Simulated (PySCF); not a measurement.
# The cost of calculations on C5H17NSi3

C5H17NSi3 (SMILES [SiH3]C([SiH3])[SiH2]N1CCCC1) has 26 atoms, and is taken here as neutral and with spin multiplicity 1. An NMR calculation at the B3LYP/pcSseg-1 level (259 basis functions) needed 70 s in PySCF, on 1 thread of an Arm Neoverse V2.

Neighbour distances include: Si–N 1.73 Å, Si–C 1.88 to 1.89 Å, C–N 1.46 Å, C–C 1.52 to 1.53 Å. NMR calculations, run with PySCF 2.14.0 (with in-house routines). Settings: pcSseg-1 (259 functions); density fitting. Each run used 1 thread of an Arm Neoverse V2.

| Method | Mean C shielding (ppm) | Mean H shielding (ppm) | HOMO–LUMO gap (eV) | Wall time | Notes |
| --- | --- | --- | --- | --- | --- |
| B3LYP | 149.0 | 28.38 | 6.24 | 70 s |  |
| PBE0 | 155.5 | 28.21 | 6.59 | 74 s | continuum solvent, cyclohexane |

No cost ratio is given, since the runs differ in settings.

Times are wall-clock times, each measured once on a shared host, where other jobs can slow it. Results belong to these settings; their convergence is not shown here.
